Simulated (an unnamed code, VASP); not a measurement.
# The cost of calculations on Al16PO23

The system is a supercell of composition Al16PO23 with a charge of −1 per cell. A run at the HSE06 level (40 atoms, 1×1×1 shifted k mesh) needed 6.7 s in the unnamed code, on one NVIDIA H100 GPU and 4 threads of an AMD EPYC 7R13 (Zen 3).

Cell: 40 atoms, edges of 5.139, 10.279 and 10.279 Å, angles of 55.3°, 8.56 Å³ per atom. Single points with forces, populations and analysis of states, computed with the unnamed code. Settings: a 1×1×1 shifted k mesh; no spin polarisation; symmetry off.

| Method | Basis | Gap (eV) | Largest force (eV/Å) | Wall time | Hardware |
| --- | --- | --- | --- | --- | --- |
| r²SCAN | PAW, 500 eV | 4.83 | 0.177 | 11 s | 4 threads, AMD EPYC 7R13 (Zen 3) |
| HSE06 | PAW, 420 eV | 5.61 | 0.152 | 6.7 s | 1 × NVIDIA H100 + 4 threads, AMD EPYC 7R13 (Zen 3) |

No cost ratio is given, since the runs differ in hardware and settings.

Another structure of this composition: 40 atoms, edges of 6.999 Å, angles of 85.7°, 8.50 Å³ per atom. Single points with forces and stress, computed with VASP 6.6.1. Settings: plane waves to 520 eV with PAW (Al, O, P); a 3×3×3 k mesh; no spin polarisation. Each run used 1 MPI rank on an Intel Xeon 6975P-C (Granite Rapids).

| Method | Largest force (eV/Å) | Notes |
| --- | --- | --- |
| PBE | 0.026 |  |
| r²SCAN | 0.132 | also field gradients |

The HSE06 run was launched with `dft run in.yaml --threads 4 --pin off --max-ram 42750MiB --runs-dir r --events-out ev --progress --plain --backend cuda --devices 0, --max-vram 37GiB`.

Each time is the wall time of a single run on a shared host, where other jobs can slow it. Other jobs may have used the GPU too. The unnamed code was a development build of December 2026, and later builds may differ in speed. Gaps lie between the cell's highest filled and lowest empty level on the k mesh. The 1×1×1 mesh is coarse, and a denser one would cost more. The results hold for the settings shown, and need not be converged.
